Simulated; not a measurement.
How long does CCSD(T) take for Na7Li2?

Na7Li2 has 9 atoms, and is taken here with a charge of −1 and with spin multiplicity 1. A run at the CCSD(T)/def2-SVPD level (150 basis functions) finished in 2.0 min, on 4 threads of an Arm Neoverse V2, building on an earlier run. Every run below took under five minutes.

Neighbour distances: Na–Na 3.36 to 3.76 Å, Na–Li 3.08 to 3.40 Å, Li–Li 3.16 Å. Single points, computed with an electronic-structure code. Settings: no search from other starts. Each one ran with 4 threads of an Arm Neoverse V2.

Method   Basis                       Energy (hartree)  Correlation energy (hartree)  HOMO–LUMO gap (eV)  Wall time  Notes
PBE      def2-TZVPD (279 functions)  −1150.32871       –                             0.55                8.5 s      started from an earlier run; also forces
r²SCAN   def2-TZVPD (279 functions)  −1150.93151       –                             0.66                18 s       started from an earlier run
HF       STO-3G (73 functions)       −1132.77683       –                             3.72                0.35 s
BHLYP    def2-TZVPD (279 functions)  −1151.06593       –                             1.99                15 s       started from an earlier run
PBE0     def2-TZVPD (279 functions)  −1150.42708       –                             1.30                12 s       started from an earlier run
ωB97M-V  def2-TZVPD (279 functions)  −1151.01254       –                             2.92                37 s       started from an earlier run
B2PLYP   def2-TZVPD (279 functions)  −1150.64997       –                             –                   18 s       7 frozen orbitals; started from an earlier run
MP2      def2-TZVPD (279 functions)  −1149.27037       −1.37765                      –                   14 s       7 frozen orbitals; started from an earlier run
CCSD(T)  def2-SVPD (150 functions)   −1147.68186       −0.21395                      –                   2.0 min    7 frozen orbitals; started from an earlier run

No ratio to PBE/def2-TZVPD is drawn for the higher levels, since the runs differ in settings. The highest filled level lies above zero in at least one run, where the extra charge is then held only by the finite basis.

The CCSD(T)/def2-SVPD run was launched with:
    dft run in.yaml --threads 4 --pin off --events-out ev --progress --plain --max-ram 4787MiB

Each time is the wall time of a single run on a host shared with other jobs, which makes it rough. The times of the program are those of a development build of December 2026. The results hold for the settings shown, and need not be converged.
